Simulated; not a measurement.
# What LDA and CCSD(T) cost for C2H4AlFO

C2H4AlFO (SMILES [OH][Al]1[CH2][CH]1F) has 9 atoms, and is taken here as neutral and with spin multiplicity 1. A run at the CCSD(T)/def2-TZVPP level (222 basis functions) finished in 4.7 min, on 2 threads of an Arm Neoverse N1. Every run below took under five minutes.

Neighbour distances include: Al–O 1.68 Å, Al–C 1.90 to 1.91 Å, C–F 1.38 Å, C–C 1.56 Å. Single points, run with an electronic-structure code. Each one ran with 2 threads of an Arm Neoverse N1.

| Method | Basis | Energy (hartree) | Correlation energy (hartree) | HOMO–LUMO gap (eV) | Dipole (D) | Wall time | Notes |
| --- | --- | --- | --- | --- | --- | --- | --- |
| LDA | def2-TZVPP (222 functions) | −493.26907 | – | 3.12 | – | 2.9 s |  |
| revPBE-D4 | def2-TZVPP (222 functions) | −496.09827 | – | 3.26 | – | 4.8 s |  |
| B97M-V | def2-TZVPP (222 functions) | −496.09902 | – | 3.61 | – | 22 s |  |
| r²SCAN-D4 | def2-TZVPP (222 functions) | −496.06539 | – | 3.77 | 3.30 | 12 s | also forces |
| HF | aug-cc-pVTZ (326 functions) | −494.36569 | – | – | – | 7.0 s |  |
| CAM-B3LYP-D4 | def2-TZVPP (222 functions) | −496.13500 | – | 7.49 | – | 8.0 s |  |
| HSE06-D4 | def2-TZVPP (222 functions) | −495.81613 | – | 4.46 | – | 7.5 s |  |
| PBE0-D4 | def2-TZVPP (222 functions) | −495.83423 | – | 5.23 | – | 7.0 s |  |
| B2PLYP | def2-TZVPP (222 functions) | −495.92686 | – | – | – | 13 s | 9 frozen orbitals |
| MP2 | def2-QZVPP (418 functions) | −495.36086 | −0.96982 | – | – | 47 s | 9 frozen orbitals |
| RPA@PBE | def2-TZVPP (222 functions) | −495.72573 | −1.41326 | – | – | 15 s | 9 frozen orbitals |
| CCSD(T) | def2-TZVPP (222 functions) | −495.32771 | −0.95544 | – | – | 4.7 min | 9 frozen orbitals |

With matching settings and hardware, B2PLYP/def2-TZVPP took about 4.4 times as long as LDA/def2-TZVPP, RPA@PBE/def2-TZVPP about 5.3 times and CCSD(T)/def2-TZVPP about 98 times. No ratio to LDA/def2-TZVPP is drawn for r²SCAN-D4/def2-TZVPP or MP2/def2-QZVPP, since the runs differ in settings.

The CCSD(T)/def2-TZVPP run was launched with `dft run in.yaml --threads 2 --pin off --events-out ev --progress --plain --max-ram 4352MiB`.

Times are wall-clock times, each measured once on a shared host, where other jobs can slow it. The times of the program are those of a development build of December 2026. Unless noted, its times include a search for a lower state from other starts. Results belong to these settings; their convergence is not shown here.
